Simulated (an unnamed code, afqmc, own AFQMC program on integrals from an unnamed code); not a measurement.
# The cost of calculations on GeO

GeO has 2 atoms, and is taken here as neutral and with spin multiplicity 3, which need not be its ground state. A run at the AFQMC/HF/aug-cc-pVTZ level (105 basis functions) finished in afqmc, on one NVIDIA H100 GPU and 2 threads of an AMD EPYC 7R13 (Zen 3), building on an earlier run.

Neighbour distances: Ge–O 1.85 Å. The geometry need not be a minimum. Single points, run with the unnamed code.

| Method | Basis | Energy (hartree) | Correlation energy (hartree) | Wall time | Hardware | Notes |
| --- | --- | --- | --- | --- | --- | --- |
| PBE | cc-pVDZ (41 functions) | −2151.68984 | – | 3.2 s | 1 thread, AMD EPYC 7R13 (Zen 3) | unrestricted |
| revPBE | cc-pVDZ (41 functions) | −2151.90249 | – | 3.3 s | 1 thread, AMD EPYC 7R13 (Zen 3) | unrestricted |
| r²SCAN | cc-pVDZ (41 functions) | −2152.03358 | – | 8.0 s | 1 thread, AMD EPYC 7R13 (Zen 3) | unrestricted |
| HF | cc-pVDZ (41 functions) | −2150.13295 | – | 1.9 s | 1 thread, AMD EPYC 7R13 (Zen 3) | unrestricted |
| B3LYP | cc-pVDZ (41 functions) | −2152.12912 | – | 3.6 s | 1 thread, AMD EPYC 7R13 (Zen 3) | unrestricted |
| PBE0 | cc-pVDZ (41 functions) | −2151.74027 | – | 3.1 s | 1 thread, AMD EPYC 7R13 (Zen 3) | unrestricted |
| ωB97M-V | cc-pVDZ (41 functions) | −2151.95028 | – | 11 s | 1 thread, AMD EPYC 7R13 (Zen 3) | unrestricted |
| B2PLYP | cc-pVDZ (41 functions) | −2151.60634 | – | 5.5 s | 1 thread, AMD EPYC 7R13 (Zen 3) | 15 frozen orbitals; unrestricted |
| MP2 | def2-SVP (46 functions) | −2150.02652 | −0.19464 | 5.5 s | 1 thread, Arm Neoverse V1 | 15 frozen orbitals; unrestricted |
| RPA@PBE | cc-pVDZ (41 functions) | −2150.45592 | −0.35400 | 6.0 s | 1 thread, AMD EPYC 7R13 (Zen 3) | 15 frozen orbitals; unrestricted |
| MRCISD+Q(4,4) | cc-pVTZ (73 functions) | −2150.51525 | – | 5.5 s | 1 × NVIDIA H100 + 2 threads, AMD EPYC 7R13 (Zen 3) | frozen core; restricted open-shell |
| CCSD(T) | cc-pVDZ (41 functions) | −2150.35859 | −0.22564 | 8.0 s | 1 thread, AMD EPYC 7R13 (Zen 3) | 15 frozen orbitals; unrestricted |
| CCSD(T) | def2-QZVPPD (161 functions) | −2150.54957 | −0.30713 | 20 s | 1 × NVIDIA H100 + 1 thread, AMD EPYC 7R13 (Zen 3) | 15 frozen orbitals; unrestricted |
| CCSDT(Q) | cc-pVDZ (41 functions) | −2150.36690 | −0.23395 | 31 s | 1 thread, AMD EPYC 7R13 (Zen 3) | 15 frozen orbitals; unrestricted |

No ratio to PBE/cc-pVDZ is drawn for the higher levels, because of different hardware or settings or searches for a lower state. CCSDT(Q)/cc-pVDZ lies 8.31 millihartree below CCSD(T)/cc-pVDZ.

The geometry is the same as above. Single points, run with afqmc (an in-house AFQMC program). Settings: unrestricted; 10 correlated electrons; integrals made beforehand.

| Method | Basis | Energy (hartree) | Hardware | Notes |
| --- | --- | --- | --- | --- |
| AFQMC/HF | cc-pVDZ (41 functions) | −2150.35753 | 1 thread, Intel Xeon 6975P-C (Granite Rapids) | phaseless, with the HF trial state; statistical error 2.63 millihartree |
| AFQMC/HF | aug-cc-pVTZ (105 functions) | −2150.52632 | 1 × NVIDIA H100 + 2 threads, AMD EPYC 7R13 (Zen 3) | phaseless, with the HF trial state; statistical error 0.94 millihartree |

The AFQMC/HF/aug-cc-pVTZ run was launched with `afqmc ham --method phaseless --trial hf --walkers 600 --populations 10 --least-time 40 --time-step 0.005 --steps-per-block 20 --equilibration-blocks 112 --max-blocks 4000 --target-error 0.0009500000000000001 --factor-cut 1e-05 --start spin_pure --seed 6930 --taylor-order 6`.

Each time is the wall time of a single run on a host shared with other jobs, which makes it rough. Other jobs may have used the GPU too. The times of the unnamed code are those of a development build of December 2026. Unless noted, its times include a search for a lower state from other starts. Results belong to these settings; their convergence is not shown here.
